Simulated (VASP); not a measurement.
W32Si at 3 levels of theory: results, times and hardware

The system is a supercell of composition W32Si. A run at the r²SCAN level (33 atoms, 2×2×2 k mesh) finished in 80 min in VASP, with 1 MPI rank on an Intel Xeon.

Cell: 33 atoms, edges of 9.006 Å, angles of 60°, 15.65 Å³ per atom. Single points with forces and stress, run with VASP 6.6.1. Settings: a 2×2×2 k mesh; no spin polarisation. Hardware for each run: 1 MPI rank on an Intel Xeon.

Method  Basis                   Gap (eV)  Pressure (GPa)  Largest force (eV/Å)  Wall time  Notes
PBE     PAW (Si, W_sv), 400 eV  none      12.1            0.062                 30 min
PBEsol  PAW (Si, W_sv), 400 eV  none      3.4             0.128                 29 min
r²SCAN  PAW (Si, W_sv), 440 eV  none      8.2             0.126                 80 min     also fields on a grid

No ratio to PBE is drawn for r²SCAN, since the runs differ in settings. The time of r²SCAN includes a first step with PBE, which took 32 min.

Each step of the r²SCAN run was launched with:
    mpirun -np 1 vasp_std > vasp.out

Times are wall-clock times, each measured once on a host shared with other jobs, which makes it rough. Results belong to these settings; their convergence is not shown here.
